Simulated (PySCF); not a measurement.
# What OLYP and PBE0 cost for CH4O4Si

CH4O4Si (SMILES O=CO[SiH](O)O) has 10 atoms, and is taken here as neutral and with spin multiplicity 1. An NMR calculation at the PBE0/pcSseg-1 level (129 basis functions) needed 11 s in PySCF, on 1 thread of an Arm Neoverse V2. Every run below took under a minute.

Neighbour distances include: Si–O 1.60 to 1.69 Å, C–O 1.20 to 1.30 Å, Si–H 1.44 Å, O–H 0.95 to 0.96 Å. NMR calculations with field gradients, computed with PySCF 2.14.0 (with in-house routines). Settings: density fitting. Each run used 1 thread of an Arm Neoverse V2.
- OLYP (ANO-RCC-VDZP, 108 functions): 33 s; mean C shielding 34.6 ppm, mean H shielding 26.53 ppm, HOMO–LUMO gap 5.49 eV
- PBE0 (pcSseg-1, 129 functions; also fields on a grid): 11 s; mean C shielding 20.2 ppm, mean H shielding 26.95 ppm, HOMO–LUMO gap 8.33 eV

No cost ratio is given, since the runs differ in settings.

Times are wall-clock times, each measured once on a host shared with other jobs, which makes it rough. Results belong to these settings; their convergence is not shown here.
